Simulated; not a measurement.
# How long does r²SCAN take for Zn24O23Br?

The system is a supercell of composition Zn24O23Br with a charge of +1 per cell. A run at the r²SCAN level (48 atoms, 3×2×2 k mesh) finished in 2.5 min, on 4 threads of an Arm Neoverse V1.

Starting cell: 48 atoms, edges of 6.499, 9.748 and 10.411 Å, angles of 90°, 90° and 120°, 11.90 Å³ per atom. Relaxation of the atoms, run with an electronic-structure code. Further output: populations and field gradients. Settings: plane waves to 420 eV with PAW; a 3×2×2 k mesh; no spin polarisation. PBE took 5.1 min on 4 threads of an Arm Neoverse V1. Result: gap 0.84 eV.

Cell: 48 atoms, edges of 6.499, 9.748 and 10.411 Å, angles of 90°, 90° and 120°, 11.90 Å³ per atom. Its atoms' positions may differ from those above. Single point with forces, stress, populations and field gradients, run with an electronic-structure code. Settings: plane waves to 500 eV with PAW; a 3×2×2 k mesh; no spin polarisation. r²SCAN took 2.5 min on 4 threads of an Arm Neoverse V1. Result: gap 1.27 eV, largest force 0.138 eV/Å.

The r²SCAN run was launched with `dft run input.yaml --threads 4 --pin off --max-ram 8192MiB --backend cpu --events-out ev --progress --plain --runs-dir out`.

Each time is the wall time of a single run on a shared host, where other jobs can slow it. The times of the program are those of a development build of December 2026. Gaps lie between the cell's highest filled and lowest empty level on the k mesh. Results belong to these settings; their convergence is not shown here.
